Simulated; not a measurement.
# How long does CCSD(T) take for Al2P2?

Al2P2 has 4 atoms, and is taken here with a charge of −1 and with spin multiplicity 2. A run at the CCSD(T)/def2-TZVPPD level (192 basis functions) finished in 79 s, on 2 threads of an AMD EPYC 7R43 (Zen 3), building on an earlier run. Every run below took under five minutes.

Neighbour distances: Al–P 2.31 Å, Al–Al 2.75 Å. Single points, run with an electronic-structure code. Settings: unrestricted; no search from other starts; started from an earlier run. Each one ran with 2 threads of an AMD EPYC 7R43 (Zen 3).
- PBE-D4 (def2-TZVPD, 172 functions; also forces): 11 s; energy −1167.11023 hartree
- r²SCAN-D4 (def2-TZVPD, 172 functions): 80 s; energy −1167.57430 hartree
- HF (def2-TZVPD, 172 functions): 19 s; energy −1165.39540 hartree
- PBE0-D4 (def2-TZVPD, 172 functions): 43 s; energy −1167.19573 hartree
- B2PLYP (def2-TZVPD, 172 functions; 20 frozen orbitals): 23 s; energy −1167.18427 hartree
- CCSD(T) (def2-TZVPPD, 192 functions; 20 frozen orbitals): 79 s; energy −1165.87623 hartree, correlation energy −0.48059 hartree

No ratio to PBE-D4/def2-TZVPD is drawn for the higher levels, since the runs differ in settings. ⟨S²⟩ of the unrestricted determinant reaches 1.78, against 0.75 for a pure spin state. The T1 diagnostic reaches 0.074, so coupled cluster is less dependable here than usual.

The CCSD(T)/def2-TZVPPD run was launched with `dft run in.yaml --threads 2 --pin off --events-out ev --progress --plain --max-ram 4352MiB`.

Times are wall-clock times, each measured once on a shared host, where other jobs can slow it. The times of the program are those of a development build of December 2026. Results belong to these settings; their convergence is not shown here.
